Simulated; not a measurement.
P2SeS at 2 levels of theory: results, times and hardware

P2SeS (SMILES S=[Se]1P=P1) has 4 atoms, and is taken here as neutral and with spin multiplicity 1. A run at the r²SCAN-D4/def2-SVP level (86 basis functions) finished in 2.4 s, on 2 threads of an Intel Xeon at 2.5 GHz (Skylake/Cascade Lake). Every run below took under ten seconds.

Neighbour distances: Se–S 2.06 Å, P–Se 2.37 Å, P–P 2.03 Å. Single points, computed with an electronic-structure code. Each run used 2 threads of an Intel Xeon at 2.5 GHz (Skylake/Cascade Lake).

Method     Basis                    Energy (hartree)  HOMO–LUMO gap (eV)  Wall time  Notes
r²SCAN-D4  def2-SVP (86 functions)  −3481.73026       1.34                2.4 s      no search from other starts
HF         STO-3G (45 functions)    −3440.43617       –                   0.78 s

No ratio is drawn from the two times, since the runs differ in settings.

The r²SCAN-D4/def2-SVP run was launched with:
    dft run input.yaml --threads 2 --pin off --max-ram 4350MiB --events-out events.jsonl --progress --plain --runs-dir runs

Times are wall-clock times, each measured once on a host shared with other jobs, which makes it rough. The program was a development build of December 2026, and later builds may differ in speed. Unless noted, its times include a search for a lower state from other starts. The results hold for the settings shown, and need not be converged.
